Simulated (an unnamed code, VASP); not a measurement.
# How long does HSE06 take for Cu3Sn?

The system is a crystal of composition Cu3Sn. A run at the HSE06 level (8 atoms, 4×4×4 k mesh) finished in 29 s in the unnamed code, on 8 threads of an Intel Xeon 6975P-C (Granite Rapids).

Cell: 8 atoms, space group Pmmn, edges of 4.238, 5.443 and 4.797 Å, angles of 90°, 13.83 Å³ per atom. Single points with forces and stress, computed with the unnamed code. Settings: no spin polarisation.
- PBEsol (plane waves to 420 eV with PAW (an earlier set); 4×2×4 mesh): 5.0 s on 4 threads of an Arm Neoverse V2; no gap, pressure −0.3 GPa, largest force 0.127 eV/Å
- r²SCAN (plane waves to 500 eV with PAW (an earlier set); 8×8×8 mesh): 25 s on 4 threads of an Intel Xeon 6975P-C (Granite Rapids); no gap, pressure 2.2 GPa, largest force 0.033 eV/Å
- HSE06 (plane waves to 420 eV with PAW (an earlier set); 4×4×4 mesh): 29 s on 8 threads of an Intel Xeon 6975P-C (Granite Rapids); no gap, pressure 5.2 GPa, largest force 0.167 eV/Å

No ratio to PBEsol is drawn for r²SCAN or HSE06, since the runs differ in hardware and settings.

Starting cell: 8 atoms, space group Pmmn, edges of 4.320, 5.490 and 4.740 Å, angles of 90°, 14.05 Å³ per atom. Relaxation of cell and atoms, run with VASP 6.6.1. Settings: plane waves to 660 eV with PAW (Cu, Sn_d); a 7×5×6 k mesh; no spin polarisation; r²SCAN. Result: relaxed volume 14.05 Å³/atom, no gap.

The HSE06 run was launched with `dft run input.yaml --threads 8 --pin off --max-ram 22528MiB --backend cpu --events-out ev --progress --plain --runs-dir out`.

Times are wall-clock times, each measured once on a host shared with other jobs, which makes it rough. The times of the unnamed code are those of a development build of December 2026. The 4×2×4 mesh is coarse, and a denser one would cost more. The results hold for the settings shown, and need not be converged.
